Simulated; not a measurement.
# Timings for C2H10O5Si2Ti: PBE, PBE0 and more

C2H10O5Si2Ti has 20 atoms, and is taken here with a charge of +1 and with spin multiplicity 2. A run at the PBE0-D4/def2-TZVP level (396 basis functions) finished in 20 s, on one NVIDIA H100 GPU and 2 threads of an AMD EPYC 7R13 (Zen 3).

Neighbour distances include: Ti–Si 3.22 Å, Ti–O 1.77 to 1.83 Å, Si–O 1.68 Å, C–O 1.39 to 1.40 Å. Single points, run with an electronic-structure code. Settings: unrestricted. Each run used one NVIDIA H100 GPU and 2 threads of an AMD EPYC 7R13 (Zen 3).

| Method | Basis | Energy (hartree) | Wall time | Notes |
| --- | --- | --- | --- | --- |
| PBE-D4 | def2-TZVP (396 functions) | −1886.09815 | 6.0 s | no search from other starts; started from an earlier run |
| B97M-V | def2-TZVP (396 functions) | −1886.61171 | 14 s | no search from other starts; started from an earlier run |
| PBE0-D4 | def2-TZVP (396 functions) | −1886.12933 | 20 s | no search from other starts |
| B2PLYP | 6-31G (136 functions) | −1885.46015 | 29 s | 22 frozen orbitals |

No ratio to PBE-D4/def2-TZVP is drawn for B97M-V/def2-TZVP, PBE0-D4/def2-TZVP or B2PLYP/6-31G, because of different settings or a start from an earlier run.

The PBE0-D4/def2-TZVP run was launched with `dft run in.yaml --threads 2 --pin off --events-out ev --progress --plain --max-ram 22528MiB --backend cuda --devices 0, --max-vram 18GiB`.

Each time is the wall time of a single run on a host shared with other jobs, which makes it rough. Other jobs may have used the GPU too. The program was a development build of December 2026, and later builds may differ in speed. Unless noted, its times include a search for a lower state from other starts. The results hold for the settings shown, and need not be converged.
